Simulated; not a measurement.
# Timings for CH4Mg: PBE, PBE0 and more

CH4Mg has 6 atoms, and is taken here as neutral and with spin multiplicity 3, which need not be its ground state. A run at the PBE0-D4/def2-TZVP level (87 basis functions) finished in 2.2 s, on 2 threads of an Arm Neoverse V1. Every run below took under ten seconds.

Neighbour distances: Mg–C 2.10 Å, Mg–H 1.72 Å, C–H 1.10 Å. Single points, run with an electronic-structure code. Settings: def2-TZVP (87 functions); unrestricted; no search from other starts. Hardware for each run: 2 threads of an Arm Neoverse V1.
- PBE-D4 (started from an earlier run): 1.7 s; energy −240.23344 hartree
- r²SCAN-D4 (started from an earlier run): 3.5 s; energy −240.36040 hartree
- PBE0-D4: 2.2 s; energy −240.25266 hartree

No ratio to PBE-D4 is drawn for r²SCAN-D4 or PBE0-D4, because of different settings or a start from an earlier run.

The PBE0-D4 run was launched with `dft run in.yaml --threads 2 --pin off --events-out ev --progress --plain --max-ram 4352MiB`.

Each time is the wall time of a single run on a shared host, where other jobs can slow it. The times of the program are those of a development build of December 2026. The results hold for the settings shown, and need not be converged.
